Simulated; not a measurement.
Timings for C2H7GeN: BLYP, CCSD(T) and more

C2H7GeN has 11 atoms, and is taken here as neutral and with spin multiplicity 1. A run at the CCSD(T)/def2-TZVPP level (239 basis functions) needed 36 s, on 4 threads of an Intel Xeon 6975P-C (Granite Rapids).

Neighbour distances include: Ge–N 1.85 Å, Ge–C 1.97 to 2.43 Å, C–N 1.47 Å, C–C 1.55 Å. Single points, run with an electronic-structure code. Each run used 4 threads of an Intel Xeon 6975P-C (Granite Rapids).

Method      Basis                       Energy (hartree)  Correlation energy (hartree)  HOMO–LUMO gap (eV)  Dipole (D)  Wall time  Notes
BLYP-D4     def2-TZVPP (239 functions)  −2212.20525       –                             4.39                –           1.1 s
revPBE-D4   def2-TZVPP (239 functions)  −2212.02650       –                             4.48                –           0.95 s
B97M-V      def2-TZVPP (239 functions)  −2211.81002       –                             5.00                –           3.6 s
r²SCAN-D4   def2-TZVPP (239 functions)  −2212.11439       –                             5.00                0.87        2.3 s      also forces
HSE06-D4    def2-TZVPP (239 functions)  −2211.77922       –                             5.85                –           1.8 s
PBE0-D4     def2-TZVPP (239 functions)  −2211.78713       –                             6.62                –           1.5 s
r²SCANh-D4  def2-TZVPP (239 functions)  −2212.10114       –                             5.80                –           2.2 s
B2PLYP      def2-TZVPP (239 functions)  −2211.71333       –                             –                   –           2.9 s      12 frozen orbitals
MP2         def2-QZVPP (470 functions)  −2210.81026       −1.11412                      –                   –           13 s       12 frozen orbitals
RPA@PBE     def2-TZVPP (239 functions)  −2210.90926       −1.31983                      –                   –           2.7 s      12 frozen orbitals
CCSD(T)     def2-TZVPP (239 functions)  −2210.52648       −0.87875                      –                   –           36 s       12 frozen orbitals

At the same numerical settings on the same kind of machine, B2PLYP/def2-TZVPP took about 2.8 times as long as BLYP-D4/def2-TZVPP, RPA@PBE/def2-TZVPP about 2.5 times and CCSD(T)/def2-TZVPP about 34 times. No ratio to BLYP-D4/def2-TZVPP is drawn for r²SCAN-D4/def2-TZVPP or MP2/def2-QZVPP, since the runs differ in settings.

The CCSD(T)/def2-TZVPP run was launched with:
    dft run in.yaml --threads 4 --pin off --events-out ev --progress --plain --max-ram 10444MiB

Each time is the wall time of a single run on a host shared with other jobs, which makes it rough. The times of the program are those of a development build of December 2026. Unless noted, its times include a search for a lower state from other starts. The results hold for the settings shown, and need not be converged.
